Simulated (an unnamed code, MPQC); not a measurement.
The cost of calculations on SF

SF (SMILES F[S]) has 2 atoms, and is taken here as neutral and with spin multiplicity 4, which need not be its ground state. A run at the B3LYP/aug-pcseg-2 level (96 basis functions) needed 44 s in MPQC, on 1 thread of an Arm Neoverse V2, building on an earlier run. Every run below took under a minute.

Neighbour distances: S–F 1.63 Å. Single point, computed with the unnamed code. Settings: def2-TZVPD (86 functions); unrestricted. PBE0 took 5.4 s on 1 thread of an AMD EPYC (Zen 3). Result: energy −497.69811 hartree.

A busy host probably lengthened the run of PBE0.

Another geometry was used too. Neighbour distances: S–F 1.59 Å. Single point, computed with MPQC 2.3.1. Settings: aug-pcseg-2 (96 functions); unrestricted; started from an earlier run. B3LYP took 44 s on 1 thread of an Arm Neoverse V2. Result: energy −497.94789 hartree.

The B3LYP/aug-pcseg-2 run was launched with:
    mpqc mol.in > mol.out

Times are wall-clock times, each measured once on a shared host, where other jobs can slow it. The unnamed code was a development build of December 2026, and later builds may differ in speed. Unless noted, its times include a search for a lower state from other starts. The results hold for the settings shown, and need not be converged.
